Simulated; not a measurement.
# Cd3N2 at 2 levels of theory: results, times and hardware

The system is a crystal of composition Cd3N2. A run at the r²SCAN level (5 atoms, 6×6×4 k mesh) needed 44 s, on 1 thread of an Intel Xeon Platinum 8375C (Ice Lake).

Starting cell: 5 atoms, space group Cmmm, edges of 4.951, 4.951 and 8.287 Å, angles of 90°, 90° and 93°, 40.57 Å³ per atom. Relaxation of cell and atoms, computed with an electronic-structure code. Further output: fields on a grid. Settings: plane waves to 420 eV with PAW; a 6×6×4 k mesh; no spin polarisation. PBE took 4.4 min on 1 thread of an Intel Xeon Platinum 8375C (Ice Lake). Result: relaxed volume 53.06 Å³/atom, no gap.

Another cell: 5 atoms, space group Cmmm, edges of 5.600, 5.600 and 8.467 Å, angles of 90°, 90° and 92.1°, 53.06 Å³ per atom. Single point with forces and stress, run with an electronic-structure code. Settings: plane waves to 500 eV with PAW; a 6×6×4 k mesh; no spin polarisation. r²SCAN took 44 s on 1 thread of an Intel Xeon Platinum 8375C (Ice Lake). Result: no gap, pressure −0.7 GPa, largest force 1.311 eV/Å.

The forces show that the atoms are well away from equilibrium.

The r²SCAN run was launched with `dft run input.yaml --threads 1 --pin off --max-ram 2560MiB --backend cpu --events-out ev --progress --plain --runs-dir out`.

Each time is the wall time of a single run on a shared host, where other jobs can slow it. The times of the program are those of a development build of December 2026. The results hold for the settings shown, and need not be converged.
